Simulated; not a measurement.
SiHSeO2F at 2 levels of theory: results, times and hardware

SiHSeO2F (SMILES O=[Si](F)O[SeH]) has 6 atoms, and is taken here as neutral and with spin multiplicity 3, which need not be its ground state. A run at the r²SCAN-D4/def2-SVP level (97 basis functions) needed 6.0 s, on 1 thread of an Arm Neoverse V2.

Neighbour distances: Se–O 2.28 Å, Si–F 1.61 Å, Si–O 1.51 to 1.56 Å, Se–H 1.45 Å. Single points, computed with an electronic-structure code. Settings: unrestricted. Each run used 1 thread of an Arm Neoverse V2.

Method     Basis                    Energy (hartree)  Wall time  Notes
r²SCAN-D4  def2-SVP (97 functions)  −2941.21129       6.0 s      no search from other starts
HF         STO-3G (43 functions)    −2905.34934       4.5 s

No ratio is drawn from the two times, since the runs differ in settings. ⟨S²⟩ of the unrestricted determinant reaches 2.43, against 2.00 for a pure spin state.

The r²SCAN-D4/def2-SVP run was launched with:
    dft run input.yaml --threads 1 --pin off --max-ram 2610MiB --events-out events.jsonl --progress --plain --runs-dir runs

Each time is the wall time of a single run on a host shared with other jobs, which makes it rough. The times of the program are those of a development build of December 2026. Unless noted, its times include a search for a lower state from other starts. The results hold for the settings shown, and need not be converged.
